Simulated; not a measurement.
# The cost of calculations on SrEuS2

The system is a crystal of composition SrEuS2. A run at the HSE06 level (4 atoms, 4×4×4 k mesh) finished in 59 s, on 4 threads of an AMD EPYC 7R43 (Zen 3), building on an earlier run.

Starting cell: 4 atoms, space group R-3m, edges of 7.316 Å, angles of 33.6°, 26.69 Å³ per atom. Relaxations at fixed volume, computed with an electronic-structure code. Further output: populations. Settings: a 6×6×6 k mesh; spin-polarised; started from an earlier run. Each run used 4 threads of an Arm Neoverse V1.

| Method | Basis | Gap (eV) | Net moment (μB) | Wall time | Notes |
| --- | --- | --- | --- | --- | --- |
| PBEsol-D3(BJ)+U | PAW, 420 eV | 1.20 | 7.00 | 16 s | U = 6 eV on Eu |
| r²SCAN+U | PAW, 500 eV | 1.09 | 7.00 | 45 s | U = 4 eV on Eu |

No cost ratio is given, since the runs differ in settings.

The cell is the same as at the start above. Single points with forces, stress and populations, run with an electronic-structure code. Settings: plane waves to 420 eV with PAW; a 4×4×4 k mesh; spin-polarised. Each run used 4 threads of an AMD EPYC 7R43 (Zen 3).

| Method | Gap (eV) | Pressure (GPa) | Largest force (eV/Å) | Net moment (μB) | Wall time | Notes |
| --- | --- | --- | --- | --- | --- | --- |
| PBE | none | −0.3 | 0.215 | 6.98 | 2.6 s | also fields on a grid |
| HSE06 | 1.26 | 0.8 | 0.021 | 7.00 | 59 s | started from an earlier run; also DOS |

No cost ratio is given, since the runs differ in settings. HSE06 gives a gap of 1.26 eV where PBE gives none.

The HSE06 run was launched with `dft run input.yaml --threads 4 --pin off --max-ram 6144MiB --backend cpu --events-out ev --progress --plain --runs-dir out`.

Each time is the wall time of a single run on a shared host, where other jobs can slow it. The times of the program are those of a development build of December 2026. With spin, its times can include a search for a lower state. Gaps are read on the k mesh, which can miss the band edges. The results hold for the settings shown, and need not be converged.
